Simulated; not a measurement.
# Ti8O16: results and run times by method

The system is a slab of composition Ti8O16. A run at the HSE06 level (24 atoms, 4×4×1 k mesh) needed 16 s, on one NVIDIA H100 GPU and 4 threads of an AMD EPYC 7R13 (Zen 3).

Cell: 24 atoms, edges of 4.641, 4.641 and 24.383 Å, angles of 90°. Single points, computed with an electronic-structure code. Settings: plane waves to 420 eV with PAW (an earlier set); no spin polarisation. Each run used one NVIDIA H100 GPU and 4 threads of an AMD EPYC 7R13 (Zen 3).
- PBE (10×10×1 mesh; also forces): 7.8 s; gap 2.37 eV, largest force 0.010 eV/Å
- HSE06 (4×4×1 mesh): 16 s; gap 3.90 eV

No ratio is drawn from the two times, since the runs differ in settings.

Another structure of this composition, at the start: 24 atoms, edges of 3.774, 3.774 and 31.505 Å, angles of 90°. Relaxation of the atoms, computed with an electronic-structure code. Settings: plane waves to 500 eV with PAW (an earlier set); a 7×7×1 k mesh; no spin polarisation. r²SCAN+rVV10 took 5.4 min on 4 threads of an Intel Xeon Platinum 8259CL (Cascade Lake). Result: gap 1.78 eV.

The r²SCAN+rVV10 run was launched with `dft run input.yaml --threads 4 --pin off --max-ram 12288MiB --backend cpu --events-out ev --progress --plain --runs-dir out`.

Times are wall-clock times, each measured once on a shared host, where other jobs can slow it. Other jobs may have used the GPU too. The program was a development build of December 2026, and later builds may differ in speed. Gaps lie between the cell's highest filled and lowest empty level on the k mesh. Results belong to these settings; their convergence is not shown here.
